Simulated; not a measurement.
BSi3H7 at 11 levels of theory: results, times and hardware

BSi3H7 (SMILES [SiH3][SiH]1B[SiH2]1) has 11 atoms, and is taken here as neutral and with spin multiplicity 1. A run at the CCSD(T)/def2-TZVPP level (255 basis functions) needed 7.6 min, on 2 threads of an Arm Neoverse V2. Every run below took under ten minutes.

Neighbour distances: Si–Si 2.33 to 2.58 Å, B–Si 1.89 Å, Si–H 1.48 to 1.49 Å, B–H 1.19 Å. Single points, computed with an electronic-structure code. Hardware for each run: 2 threads of an Arm Neoverse V2.

Method     Basis                       Energy (hartree)  Correlation energy (hartree)  HOMO–LUMO gap (eV)  Dipole (D)  Wall time  Notes
LDA        def2-TZVPP (255 functions)  −893.67352        –                             3.11                –           2.0 s
revPBE-D4  def2-TZVPP (255 functions)  −897.33357        –                             3.17                –           3.3 s
B97M-V     def2-TZVPP (255 functions)  −897.28686        –                             3.48                –           15 s
r²SCAN-D4  def2-TZVPP (255 functions)  −897.39293        –                             3.48                0.83        7.5 s      also forces
HSE06-D4   def2-TZVPP (255 functions)  −897.06959        –                             4.05                –           5.0 s
LC-ωPBE    def2-TZVPP (255 functions)  −897.18250        –                             9.16                –           4.1 s
PBE0-D4    def2-TZVPP (255 functions)  −897.09239        –                             4.81                –           4.8 s
PBE-QIDH   def2-TZVPP (255 functions)  −896.81645        –                             –                   –           8.5 s      16 frozen orbitals
MP2        def2-QZVPP (477 functions)  −896.03878        −0.51375                      –                   –           30 s       16 frozen orbitals
RPA@PBE    def2-TZVPP (255 functions)  −896.37639        −0.93823                      –                   –           7.0 s      16 frozen orbitals
CCSD(T)    def2-TZVPP (255 functions)  −896.06933        −0.57146                      –                   –           7.6 min    16 frozen orbitals

On like hardware and at like settings, PBE-QIDH/def2-TZVPP took about 4.2 times as long as LDA/def2-TZVPP, RPA@PBE/def2-TZVPP about 3.5 times and CCSD(T)/def2-TZVPP about 230 times. No ratio to LDA/def2-TZVPP is drawn for r²SCAN-D4/def2-TZVPP or MP2/def2-QZVPP, since the runs differ in settings.

The CCSD(T)/def2-TZVPP run was launched with:
    dft run in.yaml --threads 2 --pin off --events-out ev --progress --plain --max-ram 4352MiB

Each time is the wall time of a single run on a shared host, where other jobs can slow it. The times of the program are those of a development build of December 2026. Unless noted, its times include a search for a lower state from other starts. The results hold for the settings shown, and need not be converged.
